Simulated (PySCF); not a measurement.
# What PBE0 and B3LYP cost for C7H15P

C7H15P (SMILES C=CPC(C)(C)CC) has 23 atoms, and is taken here as neutral and with spin multiplicity 1. An NMR calculation at the B3LYP/pcSseg-1 level (218 basis functions) took 40 s in PySCF, on 1 thread of an Arm Neoverse V1. Every run below took under a minute.

Neighbour distances: C–P 1.82 to 1.90 Å, C–C 1.34 to 1.54 Å, P–H 1.43 Å, C–H 1.10 Å. NMR calculations, run with PySCF 2.14.0 (with in-house routines). Settings: pcSseg-1 (218 functions); density fitting. Each one ran with 1 thread of an Arm Neoverse V1.
- B3LYP: 40 s; mean C shielding 120.2 ppm, mean H shielding 29.14 ppm, HOMO–LUMO gap 5.82 eV
- PBE0 (continuum solvent, methanol): 44 s; mean C shielding 126.1 ppm, mean H shielding 28.92 ppm, HOMO–LUMO gap 6.31 eV

No ratio is drawn from the two times, since the runs differ in settings.

Times are wall-clock times, each measured once on a shared host, where other jobs can slow it. Results belong to these settings; their convergence is not shown here.
